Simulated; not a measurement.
# Timings for Li12F12: PBE, PBE0 and more

Li12F12 has 24 atoms, and is taken here with a charge of −1 and with spin multiplicity 2. A run at the PBE0-D4/def2-SVP level (276 basis functions) needed 55 s, on 4 threads of an Intel Xeon Platinum 8488C (Sapphire Rapids). Every run below took under five minutes.

Neighbour distances: Li–F 1.73 to 1.84 Å, Li–Li 2.40 to 3.19 Å. Single points, run with an electronic-structure code. Settings: def2-SVP (276 functions); unrestricted; no search from other starts. Hardware for each run: 4 threads of an Intel Xeon Platinum 8488C (Sapphire Rapids).

| Method | Energy (hartree) | Wall time | Notes |
| --- | --- | --- | --- |
| PBE-D4 | −1287.71344 | 16 s | started from an earlier run |
| PBE0-D4 | −1287.75918 | 55 s |  |

No ratio is drawn from the two times, since the runs differ in settings. The highest filled level lies above zero in at least one run, where the extra charge is then held only by the finite basis.

The starting geometry is the same as above. Geometry optimisation, computed with an electronic-structure code. Settings: def2-SVP (276 functions); unrestricted; no search from other starts. r²SCAN-D4 took 1.8 min on 4 threads of an Intel Xeon Platinum 8488C (Sapphire Rapids). Result: energy −1288.56572 hartree.

The highest filled level lies above zero in at least one run, where the extra charge is then held only by the finite basis.

The PBE0-D4 run was launched with `dft run in.yaml --threads 4 --pin off --events-out ev --progress --plain --max-ram 6963MiB`.

Times are wall-clock times, each measured once on a shared host, where other jobs can slow it. The program was a development build of December 2026, and later builds may differ in speed. The results hold for the settings shown, and need not be converged.
